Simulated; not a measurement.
# What PBE and HSE06 cost for Co2CdO4

The system is a crystal of composition Co2CdO4. A run at the HSE06 level (14 atoms, 4×4×4 k mesh) finished in 1.8 min, on one NVIDIA H100 GPU and 2 threads of an AMD EPYC 7R13 (Zen 3). Every run below took under five minutes.

Cell: 14 atoms, space group Fd-3m, edges of 5.900 Å, angles of 60°, 10.37 Å³ per atom. Single points with forces, stress and bands on a path, computed with an electronic-structure code. Settings: no spin polarisation. Each run used one NVIDIA H100 GPU and 2 threads of an AMD EPYC 7R13 (Zen 3).
- PBE (plane waves to 420 eV with PAW; 6×6×6 mesh): 10 s; gap 0.79 eV, pressure 6.1 GPa, largest force 0.072 eV/Å
- r²SCAN (plane waves to 500 eV with PAW; 6×6×6 mesh): 11 s; gap 1.57 eV, pressure 0.0 GPa, largest force 0.001 eV/Å
- HSE06 (plane waves to 420 eV with PAW; 4×4×4 mesh): 1.8 min; gap 3.76 eV, pressure −1.5 GPa, largest force 0.033 eV/Å
- PBE0 (plane waves to 420 eV with PAW; 4×4×4 mesh): 1.8 min; gap 4.52 eV, pressure −1.6 GPa, largest force 0.032 eV/Å

No ratio to PBE is drawn for r²SCAN, HSE06 or PBE0, since the runs differ in settings.

Starting cell: 14 atoms, space group Fd-3m, edges of 5.959 Å, angles of 60°, 10.69 Å³ per atom. Relaxations of cell and atoms, computed with an electronic-structure code. Settings: a 6×6×6 k mesh; no spin polarisation.
- PBE (plane waves to 420 eV with PAW): 66 s on 1 thread of an Intel Xeon at 2.7 GHz; relaxed volume 10.71 Å³/atom, gap 0.74 eV
- r²SCAN (plane waves to 500 eV with PAW): 4.4 min on 1 thread of an Arm Neoverse N1; relaxed volume 10.37 Å³/atom, gap 1.57 eV

No cost ratio is given, since the runs differ in hardware and settings.

The r²SCAN (relaxation) run was launched with `dft run input.yaml --threads 1 --pin off --max-ram 2560MiB --backend cpu --events-out ev --progress --plain --runs-dir out`.

Times are wall-clock times, each measured once on a shared host, where other jobs can slow it. Other jobs may have used the GPU too. The times of the program are those of a development build of December 2026. Gaps are read on the k mesh, which can miss the band edges. Results belong to these settings; their convergence is not shown here.
